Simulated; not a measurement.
# Timings for AlSiNH4OF2: PBE, CCSD(T) and more

AlSiNH4OF2 has 10 atoms, and is taken here as neutral and with spin multiplicity 1. A run at the CCSD(T)/6-31G* level (106 basis functions) finished in 53 s, on 1 thread of an Intel Xeon at 2.5 GHz (Skylake/Cascade Lake).

Neighbour distances include: Al–Si 2.48 Å, Si–F 1.63 Å, Al–F 1.66 Å, Al–O 1.66 Å. Single points, computed with an electronic-structure code. Settings: 6-31G* (106 functions). Each one ran with 1 thread of an Intel Xeon at 2.5 GHz (Skylake/Cascade Lake).

| Method | Energy (hartree) | Correlation energy (hartree) | Wall time | Notes |
| --- | --- | --- | --- | --- |
| PBE-D3(BJ)-ATM | −863.49440 | – | 8.4 s |  |
| PBEsol | −861.42420 | – | 9.1 s |  |
| r²SCAN-D4 | −863.91592 | – | 13 s |  |
| HF | −861.50627 | – | 5.7 s |  |
| B3LYP-D4 | −864.16885 | – | 12 s |  |
| ωB97M-V | −863.99529 | – | 35 s |  |
| ωB97X | −864.02891 | – | 26 s |  |
| B2PLYP | −863.59471 | – | 19 s | 14 frozen orbitals |
| RPA@PBE | −862.70293 | −1.26535 | 23 s | 14 frozen orbitals |
| CCSD(T) | −862.38222 | −0.87595 | 53 s | 14 frozen orbitals |

No ratio to PBE-D3(BJ)-ATM is drawn for the higher levels, because of different settings, searches for a lower state or possibly different loads on the hosts. A busy host probably lengthened the runs of PBEsol, HF and B2PLYP.

The CCSD(T) run was launched with `dft run input.yaml --threads 1 --pin off --max-ram 2610MiB --events-out events.jsonl --progress --plain --runs-dir runs`.

Each time is the wall time of a single run on a shared host, where other jobs can slow it. The times of the program are those of a development build of December 2026. Unless noted, its times include a search for a lower state from other starts. Results belong to these settings; their convergence is not shown here.
